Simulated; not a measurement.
C5H5NOSi at 2 levels of theory: results, times and hardware

C5H5NOSi (SMILES N#CC1=C[SiH2]C(O)=C1) has 13 atoms, and is taken here as neutral and with spin multiplicity 1. A run at the r²SCAN-D4/def2-SVP level (141 basis functions) took 2.4 s, on 2 threads of an Intel Xeon 6975P-C (Granite Rapids). Every run below took under ten seconds.

Neighbour distances include: Si–C 1.88 to 1.91 Å, C–O 1.35 Å, C–N 1.15 Å, C–C 1.34 to 1.46 Å. Single points, computed with an electronic-structure code. Hardware for each run: 2 threads of an Intel Xeon 6975P-C (Granite Rapids).

Method     Basis                     Energy (hartree)  HOMO–LUMO gap (eV)  Wall time  Notes
r²SCAN-D4  def2-SVP (141 functions)  −612.40791        2.83                2.4 s      no search from other starts
HF         STO-3G (49 functions)     −603.05398        –                   0.30 s

No ratio is drawn from the two times, since the runs differ in settings.

The r²SCAN-D4/def2-SVP run was launched with:
    dft run input.yaml --threads 2 --pin off --max-ram 5220MiB --events-out events.jsonl --progress --plain --runs-dir runs

Each time is the wall time of a single run on a shared host, where other jobs can slow it. The times of the program are those of a development build of December 2026. Unless noted, its times include a search for a lower state from other starts. The results hold for the settings shown, and need not be converged.
